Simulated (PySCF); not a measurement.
# What PBE and CCSD(T) cost for H3O2

H3O2 (SMILES O[OH2+]) has 5 atoms, and is taken here with a charge of +1 and with spin multiplicity 1. A run at the CCSD(T)/jun-cc-pV(T+d)Z level (120 basis functions) took 42 s in PySCF, on 1 thread of an Arm Neoverse V2.

Neighbour distances: O–O 1.42 Å, O–H 0.98 to 0.99 Å. Single points, run with PySCF 2.14.0 (with in-house routines).

| Method | Basis | Energy (hartree) | Correlation energy (hartree) | HOMO–LUMO gap (eV) | Wall time | Hardware | Notes |
| --- | --- | --- | --- | --- | --- | --- | --- |
| PBE-D3(BJ) | ma-def2-TZVP (88 functions) | −151.72949 | – | 5.54 | 2.2 s | 1 thread, Arm Neoverse N1 | density fitting |
| r²SCAN-D3(BJ) | ma-def2-TZVP (88 functions) | −151.80633 | – | 6.46 | 4.5 s | 1 thread, Arm Neoverse N1 | density fitting |
| HF | jun-cc-pV(T+d)Z (120 functions) | −151.11244 | – | 19.06 | 0.27 s | 1 thread, Arm Neoverse V2 | density fitting |
| B3LYP-D3(BJ) | ma-def2-TZVP (88 functions) | −151.88438 | – | 8.52 | 1.3 s | 1 thread, Arm Neoverse N1 | density fitting |
| HSE06 | ma-def2-TZVP (88 functions) | −151.73554 | – | 8.46 | 2.9 s | 1 thread, Arm Neoverse N1 | density fitting |
| PBE0-D3(BJ) | jun-cc-pV(T+d)Z (120 functions) | −151.72107 | – | 9.27 | 1.7 s | 1 thread, Arm Neoverse N1 | density fitting |
| MP2 | jun-cc-pV(T+d)Z (120 functions) | −151.60232 | −0.48985 | – | 2.0 s | 1 thread, Arm Neoverse V2 | 2 frozen orbitals |
| CCSD(T) | jun-cc-pV(T+d)Z (120 functions) | −151.63194 | −0.51947 | – | 42 s | 1 thread, Arm Neoverse V2 | 2 frozen orbitals |

No ratio to PBE-D3(BJ)/ma-def2-TZVP is drawn for the higher levels, because of different hardware or settings or a very short run. MP2/jun-cc-pV(T+d)Z gives 94 % of the correlation energy of CCSD(T)/jun-cc-pV(T+d)Z.

Times are wall-clock times, each measured once on a shared host, where other jobs can slow it. The results hold for the settings shown, and need not be converged.
